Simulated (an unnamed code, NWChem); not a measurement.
# CH5FOSi at 2 levels of theory: results, times and hardware

CH5FOSi has 9 atoms, and is taken here as neutral and with spin multiplicity 1. A run at the CAM-B3LYP-D3(BJ)/3-21G level (50 basis functions) needed 14 s in NWChem, on 1 thread of an Intel Xeon Platinum 8375C (Ice Lake).

Neighbour distances include: Si–F 1.61 Å, C–O 1.41 Å, Si–H 1.54 Å, O–H 0.96 Å. No bond of normal length joins SiHF and CH4O, which come within 2.45 Å. Single point, run with NWChem 7.3.0. Settings: 3-21G (50 functions). CAM-B3LYP-D3(BJ) took 14 s on 1 thread of an Intel Xeon Platinum 8375C (Ice Lake). Result: energy −502.83152 hartree, dipole 1.36 D.

Neighbour distances at the start include: Si–F 1.64 Å, C–O 1.40 Å, Si–H 1.52 Å, O–H 0.97 Å. No bond of normal length joins SiHF and CH4O, which come within 2.68 Å. Geometry optimisation, computed with the unnamed code. Settings: def2-SVP (85 functions), HF. Result: energy −503.75480 hartree, dipole 4.92 D.

The CAM-B3LYP-D3(BJ)/3-21G run was launched with `nwchem test.nw > test.out`.

Each time is the wall time of a single run on a host shared with other jobs, which makes it rough. The unnamed code was a development build of December 2026. The results hold for the settings shown, and need not be converged.
